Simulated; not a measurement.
# What PBE and PBE0 cost for C3HOCl

The system is a periodic cell of composition C3HOCl. A run at the PBE0 level (24 atoms, 2×4×2 k mesh) finished in 2.5 min, on 6 threads of an Arm Neoverse V1.

Starting cell: 24 atoms, space group P2_1/c, edges of 6.019, 5.345 and 9.965 Å, angles of 90°, 92.6° and 90°, 13.34 Å³ per atom. Relaxations of cell and atoms, run with an electronic-structure code. Settings: a 4×4×2 k mesh; no spin polarisation. Each one ran with 6 threads of an Arm Neoverse V1.
- LDA (plane waves to 420 eV with PAW (an earlier set)): 99 s; relaxed volume 11.74 Å³/atom, gap 1.30 eV
- PBE (plane waves to 420 eV with PAW (an earlier set)): 3.4 min; relaxed volume 17.31 Å³/atom, gap 1.88 eV
- r²SCAN (plane waves to 500 eV with PAW (an earlier set)): 3.0 min; relaxed volume 13.91 Å³/atom, gap 1.97 eV

No ratio to PBE is drawn for r²SCAN, since the runs differ in settings.

Another cell: 24 atoms, space group P2_1/c, edges of 6.193, 5.423 and 9.940 Å, angles of 90°, 90.8° and 90°, 13.91 Å³ per atom. Single point with forces, stress, DOS, Bader charges, populations and fields on a grid, run with an electronic-structure code. Settings: plane waves to 420 eV with PAW (an earlier set); a 2×4×2 k mesh; no spin polarisation. PBE0 took 2.5 min on 6 threads of an Arm Neoverse V1. Result: gap 3.58 eV, pressure −0.6 GPa, largest force 0.736 eV/Å.

The forces show that the atoms are well away from equilibrium.

The PBE0 run was launched with `dft run input.yaml --threads 6 --pin off --max-ram 14336MiB --backend cpu --events-out ev --progress --plain --runs-dir out`.

Times are wall-clock times, each measured once on a shared host, where other jobs can slow it. The times of the program are those of a development build of December 2026. Gaps are read on the k mesh, which can miss the band edges. Results belong to these settings; their convergence is not shown here.
